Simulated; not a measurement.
# What PBEsol and r²SCAN cost for CdF2

The system is a crystal of composition CdF2. A relaxation of cell and atoms at the r²SCAN+rVV10 level (3 atoms, 12×12×4 k mesh) took 2.1 min, on 2 threads of an Intel Xeon at 2.5 GHz (Skylake/Cascade Lake). Every run below took under five minutes.

Starting cell: 3 atoms, space group P-6m2, edges of 3.272, 3.272 and 6.003 Å, angles of 90°, 90° and 120°, 18.55 Å³ per atom. Relaxation of cell and atoms, run with an electronic-structure code. Further output: fields on a grid. Settings: plane waves to 500 eV with PAW; a 12×12×4 k mesh; no spin polarisation. r²SCAN+rVV10 took 2.1 min on 2 threads of an Intel Xeon at 2.5 GHz (Skylake/Cascade Lake). Result: relaxed volume 16.51 Å³/atom, gap 3.11 eV.

Starting cell: 3 atoms, space group P-6m2, edges of 2.029, 2.029 and 11.047 Å, angles of 90°, 90° and 120°, 13.13 Å³ per atom. Relaxation of cell and atoms, run with an electronic-structure code. Settings: plane waves to 420 eV with PAW; a 12×12×2 k mesh; no spin polarisation. PBEsol took 2.9 min on 2 threads of an Intel Xeon at 2.5 GHz (Skylake/Cascade Lake). Result: relaxed volume 18.55 Å³/atom, gap 2.80 eV.

The r²SCAN+rVV10 run was launched with `dft run input.yaml --threads 2 --pin off --max-ram 2211MiB --backend cpu --events-out ev --progress --plain --runs-dir out`.

Each time is the wall time of a single run on a host shared with other jobs, which makes it rough. The times of the program are those of a development build of December 2026. Gaps are read on the k mesh, which can miss the band edges. Results belong to these settings; their convergence is not shown here.
